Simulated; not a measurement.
# CHClSi at 10 levels of theory: results, times and hardware

CHClSi has 4 atoms, and is taken here as neutral and with spin multiplicity 3, which need not be its ground state. A run at the CCSDT(Q)/cc-pVDZ level (55 basis functions) took 28 s, on one NVIDIA H100 GPU and 2 threads of an AMD EPYC 7R13 (Zen 3).

Neighbour distances: Si–Cl 2.04 Å, Si–C 1.81 Å, Si–H 1.49 Å. Single points, computed with an electronic-structure code. Settings: cc-pVDZ (55 functions); unrestricted.

| Method | Energy (hartree) | Correlation energy (hartree) | Wall time | Hardware | Notes |
| --- | --- | --- | --- | --- | --- |
| PBE | −787.84232 | – | 2.3 s | 1 thread, AMD EPYC 7R13 (Zen 3) |  |
| r²SCAN | −788.15226 | – | 8.5 s | 1 thread, AMD EPYC 7R13 (Zen 3) |  |
| HF | −786.75125 | – | 2.0 s | 1 thread, AMD EPYC 7R13 (Zen 3) |  |
| B3LYP | −788.26265 | – | 2.0 s | 1 thread, AMD EPYC 7R13 (Zen 3) |  |
| PBE0 | −787.90905 | – | 2.1 s | 1 thread, AMD EPYC 7R13 (Zen 3) |  |
| ωB97M-V | −788.17253 | – | 7.0 s | 1 thread, AMD EPYC 7R13 (Zen 3) |  |
| B2PLYP | −787.91364 | – | 3.1 s | 1 thread, AMD EPYC 7R13 (Zen 3) | 11 frozen orbitals |
| RPA@PBE | −787.26128 | −0.54575 | 3.7 s | 1 thread, AMD EPYC 7R13 (Zen 3) | 11 frozen orbitals |
| CCSD(T) | −787.09965 | −0.35278 | 12 s | 1 thread, AMD EPYC 7R13 (Zen 3) | 11 frozen orbitals |
| CCSDT(Q) | −787.10243 | −0.35556 | 28 s | 1 × NVIDIA H100 + 2 threads, AMD EPYC 7R13 (Zen 3) | 11 frozen orbitals |

No ratio to PBE is drawn for the higher levels, because of different hardware or searches for a lower state. Some correlated runs don't start from the lowest Hartree–Fock determinant. ⟨S²⟩ of the unrestricted determinant reaches 2.62, against 2.00 for a pure spin state. CCSDT(Q) lies 2.78 millihartree below CCSD(T).

The CCSDT(Q) run was launched with `dft run in.yaml --threads 2 --pin off --events-out ev --progress --plain --max-ram 24576MiB --backend cuda --devices 0, --max-vram 18GiB`.

Each time is the wall time of a single run on a host shared with other jobs, which makes it rough. Other jobs may have used the GPU too. The times of the program are those of a development build of December 2026. Unless noted, its times include a search for a lower state from other starts. Results belong to these settings; their convergence is not shown here.
